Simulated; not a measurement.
# Timings for C20H12Se5: PBE, PBE0 and more

C20H12Se5 has 37 atoms, and is taken here with a charge of −1 and with spin multiplicity 2. A run at the PBE0-D4/def2-TZVP level (932 basis functions) took 17 s, on one NVIDIA H100 GPU and 2 threads of an AMD EPYC 7R13 (Zen 3). Every run below took under a minute.

Neighbour distances: C–Se 1.87 to 1.90 Å, C–C 1.38 to 1.44 Å, C–H 1.10 Å. Single points, run with an electronic-structure code. Settings: def2-TZVP (932 functions); unrestricted; no search from other starts; density fitting. Hardware for each run: one NVIDIA H100 GPU and 2 threads of an AMD EPYC 7R13 (Zen 3).

| Method | Energy (hartree) | Wall time | Notes |
| --- | --- | --- | --- |
| BLYP-D4 | −12777.41772 | 7.5 s | started from an earlier run |
| PBE-D4 | −12774.72310 | 8.1 s | started from an earlier run |
| PBE0-D4 | −12775.12681 | 17 s |  |

No ratio to PBE-D4 is drawn for PBE0-D4, since the runs differ in settings.

The PBE0-D4 run was launched with `dft run in.yaml --threads 2 --pin off --events-out ev --progress --plain --max-ram 22528MiB --backend cuda --devices 0, --max-vram 18GiB`.

Each time is the wall time of a single run on a host shared with other jobs, which makes it rough. Other jobs may have used the GPU too. The program was a development build of December 2026, and later builds may differ in speed. Results belong to these settings; their convergence is not shown here.
